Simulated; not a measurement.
The cost of calculations on C2H4Na

C2H4Na (SMILES C[CH+][Na]) has 7 atoms, and is taken here with a charge of +1 and with spin multiplicity 1. A geometry optimisation at the PBE0-D4/def2-TZVP level (118 basis functions) took 25 s, on 2 threads of an AMD EPYC 9R45 (Zen 5). Every run below took under a minute.

Neighbour distances at the start: Na–C 2.49 Å, C–C 1.43 Å, C–H 1.09 to 1.10 Å. Geometry optimisations, run with an electronic-structure code.

Method    Basis                      Energy (hartree)  Wall time  Hardware
BHLYP-D4  6-31G* (57 functions)      −240.53932        46 s       1 thread, Arm Neoverse N1
PBE0-D4   def2-TZVP (118 functions)  −240.51979        25 s       2 threads, AMD EPYC 9R45 (Zen 5)

No ratio is drawn from the two times, since the runs differ in hardware and settings.

The PBE0-D4/def2-TZVP run was launched with:
    dft run in.yaml --threads 2 --pin off --events-out ev --progress --plain --max-ram 4352MiB

Each time is the wall time of a single run on a shared host, where other jobs can slow it. The program was a development build of December 2026, and later builds may differ in speed. Unless noted, its times include a search for a lower state from other starts. The results hold for the settings shown, and need not be converged.
